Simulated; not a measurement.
# What r²SCAN and CCSD(T) cost for C4H8BNSi

C4H8BNSi (SMILES Bc1cc([SiH3])c[nH]1) has 15 atoms, and is taken here as neutral and with spin multiplicity 1. A run at the CCSD(T)/def2-SVP level (142 basis functions) finished in 13 s, on 2 threads of an Intel Xeon 6975P-C (Granite Rapids).

Neighbour distances include: Si–C 1.87 Å, C–N 1.35 to 1.40 Å, C–C 1.41 to 1.42 Å, B–C 1.51 Å. Single points, run with an electronic-structure code. Each run used 2 threads of an Intel Xeon 6975P-C (Granite Rapids).
- MP2 (def2-TZVPP, 340 functions; 11 frozen orbitals): 13 s; energy −525.34071 hartree, correlation energy −1.06763 hartree
- CCSD(T) (def2-SVP, 142 functions; 11 frozen orbitals): 13 s; energy −524.88676 hartree, correlation energy −0.97103 hartree

No cost ratio is given, since the runs differ in settings.

Another geometry was used too. Neighbour distances include: Si–C 1.87 Å, C–N 1.34 to 1.38 Å, C–C 1.39 to 1.40 Å, B–C 1.51 Å. Single point, computed with an electronic-structure code. Settings: def2-SVP (142 functions); no search from other starts. r²SCAN-D4 took 1.5 s on 2 threads of an Intel Xeon 6975P-C (Granite Rapids). Result: energy −525.88472 hartree, HOMO–LUMO gap 3.93 eV.

The CCSD(T)/def2-SVP run was launched with `dft run input.yaml --threads 2 --pin off --max-ram 5220MiB --events-out events.jsonl --progress --plain --runs-dir runs`.

Times are wall-clock times, each measured once on a host shared with other jobs, which makes it rough. The times of the program are those of a development build of December 2026. Unless noted, its times include a search for a lower state from other starts. The results hold for the settings shown, and need not be converged.
